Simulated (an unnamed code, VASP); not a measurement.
# What PBE and HSE06 cost for SnSe2

The system is a crystal of composition SnSe2. A run at the HSE06 level (6 atoms, 4×4×4 k mesh) took 68 s in the unnamed code, on one NVIDIA H100 GPU and 2 threads of an AMD EPYC 7R13 (Zen 3).

Cell: 6 atoms, space group I4_1/amd, edges of 6.798 Å, angles of 131.1°, 131.1° and 71.7°, 29.10 Å³ per atom. Single points with forces and stress, run with the unnamed code. Settings: no spin polarisation.

| Method | Basis | k mesh | Gap (eV) | Pressure (GPa) | Largest force (eV/Å) | Wall time | Hardware | Notes |
| --- | --- | --- | --- | --- | --- | --- | --- | --- |
| PBE | PAW, 420 eV | 6×6×6 | 0.33 | 1.9 | 0.204 | 11 s | 2 threads, AMD EPYC 7R13 (Zen 3) | also bands on a path |
| r²SCAN | PAW, 500 eV | 4×4×4 | 0.50 | 0.0 | 0.002 | 6.4 s | 4 threads, Arm Neoverse V1 |  |
| HSE06 | PAW, 420 eV | 4×4×4 | 1.04 | −0.4 | 0.187 | 68 s | 1 × NVIDIA H100 + 2 threads, AMD EPYC 7R13 (Zen 3) | also bands on a path |
| PBE0 | PAW, 420 eV | 4×4×4 | 1.69 | −0.5 | 0.215 | 62 s | 1 × NVIDIA H100 + 2 threads, AMD EPYC 7R13 (Zen 3) | also bands on a path |

No ratio to PBE is drawn for r²SCAN, HSE06 or PBE0, since the runs differ in hardware and settings.

Starting cell: 6 atoms, space group I4_1/amd, edges of 6.646 Å, angles of 130°, 130° and 73.3°, 27.98 Å³ per atom. Relaxation of cell and atoms, computed with VASP 6.6.1. Settings: plane waves to 550 eV with PAW (Se, Sn_d); a 6×6×6 k mesh; no spin polarisation. r²SCAN+rVV10 result: relaxed volume 28.08 Å³/atom, gap 0.42 eV.

r²SCAN+rVV10 includes a first relaxation with PBE.

Each step of the r²SCAN+rVV10 run was launched with `mpirun -np 1 vasp_std > vasp.out`.

Each time is the wall time of a single run on a shared host, where other jobs can slow it. Other jobs may have used the GPU too. The times of the unnamed code are those of a development build of December 2026. Gaps are read on the k mesh, which can miss the band edges. Results belong to these settings; their convergence is not shown here.
